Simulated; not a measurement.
# Pb5Se5 at 2 levels of theory: results, times and hardware

The system is a slab of composition Pb5Se5. A run at the r²SCAN level (10 atoms, 6×6×1 k mesh) took 13 s, on 8 threads of an Arm Neoverse V2.

Cell: 10 atoms, edges of 4.313, 4.313 and 28.078 Å, angles of 90°. Single points with forces, run with an electronic-structure code. Settings: no spin polarisation. Each one ran with 8 threads of an Arm Neoverse V2.

| Method | Basis | k mesh | Gap (eV) | Largest force (eV/Å) | Wall time |
| --- | --- | --- | --- | --- | --- |
| PBEsol | PAW (an earlier set), 420 eV | 4×4×1 | 0.64 | 0.054 | 3.6 s |
| r²SCAN | PAW (an earlier set), 500 eV | 6×6×1 | 0.96 | 0.149 | 13 s |

No cost ratio is given, since the runs differ in settings.

Another structure of this composition, at the start: 10 atoms, edges of 4.369, 4.369 and 27.359 Å, angles of 90°. Relaxation of the atoms, computed with an electronic-structure code. Further output: fields on a grid. Settings: plane waves to 500 eV with PAW; a 6×6×1 k mesh; no spin polarisation. r²SCAN took 3.8 min on 2 threads of an Intel Xeon at 2.7 GHz. Result: gap 1.07 eV.

The r²SCAN (single point) run was launched with `dft run input.yaml --threads 8 --pin off --max-ram 18432MiB --backend cpu --events-out ev --progress --plain --runs-dir out`.

Each time is the wall time of a single run on a shared host, where other jobs can slow it. The program was a development build of December 2026, and later builds may differ in speed. Gaps lie between the cell's highest filled and lowest empty level on the k mesh. Results belong to these settings; their convergence is not shown here.
